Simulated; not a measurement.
# What PBE and PBE0 cost for C2H2F6Ge

C2H2F6Ge has 11 atoms, and is taken here with a charge of −1 and with spin multiplicity 2. A run at the PBE0-D4/def2-SVP level (154 basis functions) took 6.5 s, on 4 threads of an Arm Neoverse V2.

Neighbour distances: Ge–C 1.99 Å, C–F 1.34 to 1.35 Å, Ge–H 1.53 Å. Single points, run with an electronic-structure code. Settings: def2-SVP (154 functions); unrestricted; no search from other starts. Hardware for each run: 4 threads of an Arm Neoverse V2.

| Method | Energy (hartree) | Wall time | Notes |
| --- | --- | --- | --- |
| PBE-D4 | −2751.66376 | 3.2 s | started from an earlier run |
| B97M-V | −2751.98311 | 14 s | started from an earlier run |
| PBE0-D4 | −2751.71616 | 6.5 s |  |

No ratio to PBE-D4 is drawn for B97M-V or PBE0-D4, because of different settings or a start from an earlier run. The highest filled level lies above zero in at least one run, where the extra charge is then held only by the finite basis.

The PBE0-D4 run was launched with `dft run in.yaml --threads 4 --pin off --events-out ev --progress --plain --max-ram 4787MiB`.

Times are wall-clock times, each measured once on a host shared with other jobs, which makes it rough. The times of the program are those of a development build of December 2026. Results belong to these settings; their convergence is not shown here.
